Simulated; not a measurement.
# The cost of calculations on CHBSi

CHBSi has 4 atoms, and is taken here as neutral and with spin multiplicity 3, which need not be its ground state. A run at the CCSD(T)/def2-QZVPP level (214 basis functions) finished in 4.2 min, on 4 threads of an AMD EPYC 9R45 (Zen 5).

Neighbour distances: Si–C 1.80 Å, B–Si 1.83 Å, B–H 1.18 Å. Single points, run with an electronic-structure code.

| Method | Basis | Energy (hartree) | Correlation energy (hartree) | Wall time | Hardware | Notes |
| --- | --- | --- | --- | --- | --- | --- |
| PBE | cc-pVDZ (51 functions) | −352.50250 | – | 22 s | 1 thread, Arm Neoverse N1 | unrestricted |
| r²SCAN | cc-pVDZ (51 functions) | −352.67524 | – | 46 s | 1 thread, Arm Neoverse N1 | unrestricted |
| HF | cc-pVDZ (51 functions) | −351.79708 | – | 7.0 s | 1 thread, Arm Neoverse N1 | unrestricted |
| HSE06 | cc-pVDZ (51 functions) | −352.51790 | – | 17 s | 1 thread, Arm Neoverse N1 | unrestricted |
| PBE0 | cc-pVDZ (51 functions) | −352.52765 | – | 17 s | 1 thread, Arm Neoverse N1 | unrestricted |
| ωB97M-V | cc-pVDZ (51 functions) | −352.67736 | – | 87 s | 1 thread, Arm Neoverse N1 | unrestricted |
| B2PLYP | cc-pVDZ (51 functions) | −352.53291 | – | 15 s | 1 thread, Arm Neoverse N1 | 7 frozen orbitals; unrestricted |
| MP2 | 6-31G* (51 functions) | −351.99615 | −0.25730 | 4.9 s | 1 thread, Arm Neoverse N1 | no frozen orbitals; restricted open-shell; density fitting |
| RPA@PBE | cc-pVDZ (51 functions) | −352.22242 | −0.48959 | 24 s | 1 thread, Arm Neoverse N1 | 7 frozen orbitals; unrestricted |
| SC-NEVPT2(10,10) | cc-pVDZ (51 functions) | −352.04876 | – | 80 s | 1 thread, Arm Neoverse N1 | frozen core; restricted open-shell |
| CCSD(T) | cc-pVDZ (51 functions) | −352.07740 | −0.29049 | 38 s | 1 thread, Arm Neoverse N1 | 7 frozen orbitals; unrestricted |
| CCSD(T) | def2-QZVPP (214 functions) | −352.17953 | −0.35653 | 4.2 min | 4 threads, AMD EPYC 9R45 (Zen 5) | 7 frozen orbitals; unrestricted |
| CCSDT(Q) | STO-3G (20 functions) | −347.74192 | −0.16487 | 6.0 s | 1 thread, Arm Neoverse N1 | 7 frozen orbitals; unrestricted; no search from other starts |

No ratio to PBE/cc-pVDZ is drawn for the higher levels, because of different hardware or settings or searches for a lower state. Some correlated runs don't start from the lowest Hartree–Fock determinant. ⟨S²⟩ of the unrestricted determinant reaches 3.19, against 2.00 for a pure spin state. The T1 diagnostic reaches 0.072, so coupled cluster is less dependable here than usual.

The CCSD(T)/def2-QZVPP run was launched with `dft run in.yaml --threads 4 --pin off --events-out ev --progress --plain --max-ram 9574MiB`.

Each time is the wall time of a single run on a host shared with other jobs, which makes it rough. The program was a development build of December 2026, and later builds may differ in speed. Unless noted, its times include a search for a lower state from other starts. Results belong to these settings; their convergence is not shown here.
